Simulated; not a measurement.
C3H3CuO2: results and run times by method

C3H3CuO2 (SMILES C1=C[O][Cu-][O+]=C1) has 9 atoms, and is taken here as neutral and with spin multiplicity 1. A run at the CCSD(T)/def2-TZVPP level (261 basis functions) finished in 6.7 min, on 4 threads of an Arm Neoverse V1. Every run below took under ten minutes.

Neighbour distances: Cu–O 1.91 Å, C–O 1.26 Å, C–C 1.40 Å, C–H 1.08 to 1.10 Å. Single points, run with an electronic-structure code. Hardware for each run: 4 threads of an Arm Neoverse V1.

Method        Basis                       Energy (hartree)  Correlation energy (hartree)  HOMO–LUMO gap (eV)  Dipole (D)  Wall time  Notes
LDA           def2-TZVPP (261 functions)  −1902.34014       –                             2.17                –           1.9 s
BLYP-D4       def2-TZVPP (261 functions)  −1907.27715       –                             2.05                –           3.1 s
B97M-V        def2-TZVPP (261 functions)  −1906.83849       –                             2.36                –           17 s
r²SCAN-D4     def2-TZVPP (261 functions)  −1907.06971       –                             2.49                0.06        8.5 s      also forces
CAM-B3LYP-D4  def2-TZVPP (261 functions)  −1907.21869       –                             7.15                –           7.0 s
HSE06-D4      def2-TZVPP (261 functions)  −1906.66275       –                             4.00                –           6.5 s
PBE0-D4       def2-TZVPP (261 functions)  −1906.67887       –                             4.78                –           6.5 s
B2PLYP        def2-TZVPP (261 functions)  −1906.74541       –                             –                   –           11 s       14 frozen orbitals
MP2           def2-QZVPP (475 functions)  −1905.72068       −1.54086                      –                   –           35 s       14 frozen orbitals
RPA@PBE       def2-TZVPP (261 functions)  −1906.09346       −2.07949                      –                   –           12 s       14 frozen orbitals
CCSD(T)       def2-TZVPP (261 functions)  −1905.57793       −1.44998                      –                   –           6.7 min    14 frozen orbitals

With matching settings and hardware, B2PLYP/def2-TZVPP took about 5.5 times as long as LDA/def2-TZVPP, RPA@PBE/def2-TZVPP about 6.3 times and CCSD(T)/def2-TZVPP about 210 times. No ratio to LDA/def2-TZVPP is drawn for r²SCAN-D4/def2-TZVPP or MP2/def2-QZVPP, since the runs differ in settings.

The CCSD(T)/def2-TZVPP run was launched with:
    dft run in.yaml --threads 4 --pin off --events-out ev --progress --plain --max-ram 11315MiB

Each time is the wall time of a single run on a host shared with other jobs, which makes it rough. The program was a development build of December 2026, and later builds may differ in speed. Unless noted, its times include a search for a lower state from other starts. Results belong to these settings; their convergence is not shown here.
